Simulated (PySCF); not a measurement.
C11H9N at 2 levels of theory: results, times and hardware

C11H9N (SMILES c1ccc(-c2cccnc2)cc1) has 21 atoms, and is taken here as neutral and with spin multiplicity 1. An NMR calculation at the PBE0/pcSseg-1 level (249 basis functions) needed 56 s in PySCF, on 1 thread of an Arm Neoverse V1. Every run below took under ten minutes.

Neighbour distances: C–N 1.33 Å, C–C 1.39 to 1.48 Å, C–H 1.09 to 1.10 Å. NMR calculations, run with PySCF 2.14.0 (with in-house routines). Settings: density fitting.

Method    Basis                     Mean C shielding (ppm)  Mean H shielding (ppm)  HOMO–LUMO gap (eV)  Wall time  Hardware                          Notes
PBE0      pcSseg-1 (249 functions)  44.6                    23.20                   5.66                56 s       1 thread, Arm Neoverse V1         continuum solvent, chloroform
mPW1PW91  pcSseg-2 (558 functions)  39.6                    23.27                   5.60                8.0 min    2 threads, Intel Xeon at 2.5 GHz

No cost ratio is given, since the runs differ in hardware and settings.

Times are wall-clock times, each measured once on a shared host, where other jobs can slow it. Results belong to these settings; their convergence is not shown here.
